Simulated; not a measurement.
Timings for C3H6OSe: r²SCAN, CCSD(T) and more

C3H6OSe (SMILES CC(=O)C[SeH]) has 11 atoms, and is taken here as neutral and with spin multiplicity 1. A run at the CCSD(T)/def2-SVP level (118 basis functions) finished in 19 s, on 2 threads of an Intel Xeon at 2.7 GHz. Every run below took under a minute.

Neighbour distances include: C–Se 1.98 Å, C–O 1.22 Å, C–C 1.52 Å, Se–H 1.49 Å. Single points, run with an electronic-structure code. Each run used 2 threads of an Intel Xeon at 2.7 GHz.

Method   Basis                       Energy (hartree)  Correlation energy (hartree)  HOMO–LUMO gap (eV)  Dipole (D)  Wall time  Notes
PBE0     def2-SVPD (172 functions)   −2593.77529       –                             5.57                2.39        7.5 s      also forces
MP2      def2-TZVPP (256 functions)  −2592.88319       −1.00989                      –                   –           8.7 s      13 frozen orbitals
CCSD(T)  def2-SVP (118 functions)    −2592.25443       −0.90107                      –                   –           19 s       13 frozen orbitals

No ratio to PBE0/def2-SVPD is drawn for MP2/def2-TZVPP or CCSD(T)/def2-SVP, since the runs differ in settings.

Another geometry was used too. Neighbour distances include: C–Se 1.97 Å, C–O 1.20 Å, C–C 1.50 to 1.51 Å, Se–H 1.44 Å. Single point, run with an electronic-structure code. Settings: def2-SVP (118 functions); no search from other starts. r²SCAN-D4 took 2.2 s on 2 threads of an Intel Xeon at 2.7 GHz. Result: energy −2594.14690 hartree.

The CCSD(T)/def2-SVP run was launched with:
    dft run input.yaml --threads 2 --pin off --max-ram 4350MiB --events-out events.jsonl --progress --plain --runs-dir runs

Times are wall-clock times, each measured once on a shared host, where other jobs can slow it. The program was a development build of December 2026, and later builds may differ in speed. Unless noted, its times include a search for a lower state from other starts. Results belong to these settings; their convergence is not shown here.
